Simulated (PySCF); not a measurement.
# C2H7BN2 at 2 levels of theory: results, times and hardware

C2H7BN2 (SMILES B1NCCN1) has 12 atoms, and is taken here as neutral and with spin multiplicity 1. An NMR calculation at the PBE0/pcSseg-1 level (120 basis functions) finished in 8.3 s in PySCF, on 1 thread of an Arm Neoverse V1. Every run below took under a minute.

Neighbour distances include: C–N 1.45 Å, B–N 1.40 Å, C–C 1.54 Å, N–H 1.00 Å. NMR calculations, run with PySCF 2.14.0 (with in-house routines). Settings: pcSseg-1 (120 functions); density fitting. Each one ran with 1 thread of an Arm Neoverse V1.
- KT3: 18 s; mean C shielding 135.6 ppm, mean H shielding 28.37 ppm, HOMO–LUMO gap 5.08 eV
- PBE0 (also field gradients): 8.3 s; mean C shielding 139.0 ppm, mean H shielding 28.36 ppm, HOMO–LUMO gap 7.34 eV

No ratio is drawn from the two times, since the runs differ in settings.

Times are wall-clock times, each measured once on a host shared with other jobs, which makes it rough. The results hold for the settings shown, and need not be converged.
